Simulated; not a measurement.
# CH6AgSi: results and run times by method

CH6AgSi has 9 atoms, and is taken here with a charge of +1 and with spin multiplicity 1. A run at the CCSD(T)/def2-TZVPPD level (243 basis functions) needed 1.9 min, on 4 threads of an AMD EPYC 7R43 (Zen 3). Every run below took under five minutes.

Neighbour distances include: Ag–C 2.11 Å, Si–C 1.94 Å, Ag–H 2.16 Å, Si–H 1.48 Å. Single points, run with an electronic-structure code. Settings: def2-TZVPPD (243 functions); core potential. Hardware for each run: 4 threads of an AMD EPYC 7R43 (Zen 3).
- PBE-D4: 1.6 s; energy −477.74106 hartree
- r²SCAN-D4: 2.9 s; energy −477.93877 hartree
- B3LYP-D4: 2.1 s; energy −478.03403 hartree
- PBE0-D4: 2.1 s; energy −477.76928 hartree, HOMO–LUMO gap 5.98 eV
- ωB97M-V: 6.0 s; energy −477.82215 hartree
- CCSD(T) (6 frozen orbitals): 1.9 min; energy −477.20528 hartree, correlation energy −1.00766 hartree

On like hardware and at like settings, r²SCAN-D4 took about 1.8 times as long as PBE-D4, ωB97M-V about 3.8 times and CCSD(T) about 69 times.

The CCSD(T) run was launched with `dft run in.yaml --threads 4 --pin off --events-out ev --progress --plain --max-ram 9574MiB`.

Each time is the wall time of a single run on a host shared with other jobs, which makes it rough. The times of the program are those of a development build of December 2026. Unless noted, its times include a search for a lower state from other starts. Results belong to these settings; their convergence is not shown here.
